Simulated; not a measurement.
# How long does CCSD(T) take for CH5AlBN?

CH5AlBN has 9 atoms, and is taken here as neutral and with spin multiplicity 1. A run at the CCSD(T)/def2-TZVPP level (205 basis functions) needed 19 s, on 2 threads of an AMD EPYC 9R45 (Zen 5).

Neighbour distances include: Al–N 1.81 Å, Al–C 2.07 Å, Al–B 2.09 Å, C–N 1.41 Å. Single points, run with an electronic-structure code. Settings: def2-TZVPP (205 functions). Hardware for each run: 2 threads of an AMD EPYC 9R45 (Zen 5).

| Method | Energy (hartree) | Correlation energy (hartree) | HOMO–LUMO gap (eV) | Wall time | Notes |
| --- | --- | --- | --- | --- | --- |
| PBE-D4 | −362.87754 | – | – | 0.95 s |  |
| r²SCAN-D4 | −363.07469 | – | – | 1.8 s |  |
| B3LYP-D4 | −363.21032 | – | – | 1.2 s |  |
| PBE0-D4 | −362.91150 | – | 4.80 | 1.3 s |  |
| ωB97M-V | −363.09478 | – | – | 3.4 s |  |
| CCSD(T) | −362.46475 | −0.62774 | – | 19 s | 8 frozen orbitals |

At the same numerical settings on the same kind of machine, ωB97M-V took about 1.9 times as long as r²SCAN-D4, and CCSD(T) about 11 times.

The CCSD(T) run was launched with `dft run in.yaml --threads 2 --pin off --events-out ev --progress --plain --max-ram 4352MiB`.

Each time is the wall time of a single run on a shared host, where other jobs can slow it. The program was a development build of December 2026, and later builds may differ in speed. Unless noted, its times include a search for a lower state from other starts. Results belong to these settings; their convergence is not shown here.
